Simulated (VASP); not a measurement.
# Timings for Ba8Zr8O25: PBEsol and r²SCAN

The system is a supercell of composition Ba8Zr8O25. A run at the r²SCAN level (41 atoms, 1×1×1 shifted k mesh) needed 27 min in VASP, with 1 MPI rank on an Intel Xeon 6975P-C (Granite Rapids).

Cell: 41 atoms, edges of 8.362 Å, angles of 90°, 14.26 Å³ per atom. Single points with forces and stress, run with VASP 6.6.1. Settings: a 1×1×1 shifted k mesh; no spin polarisation; symmetry off. Each one ran with 1 MPI rank on an Intel Xeon 6975P-C (Granite Rapids).

| Method | Basis | Gap (eV) | Pressure (GPa) | Largest force (eV/Å) | Wall time |
| --- | --- | --- | --- | --- | --- |
| PBEsol | PAW (Ba_sv, O, Zr_sv), 520 eV | 3.70 | 2.7 | 0.205 | 7.6 min |
| r²SCAN | PAW (Ba_sv, O, Zr_sv), 580 eV | 4.27 | 5.7 | 0.323 | 27 min |

No ratio is drawn from the two times, since the runs differ in settings. The time of r²SCAN includes a first step with PBE, which took 9.1 min.

Each step of the r²SCAN run was launched with `mpirun -np 1 vasp_std > vasp.out`.

Times are wall-clock times, each measured once on a shared host, where other jobs can slow it. Gaps lie between the cell's highest filled and lowest empty level on the k mesh. The 1×1×1 mesh is coarse, and a denser one would cost more. Results belong to these settings; their convergence is not shown here.
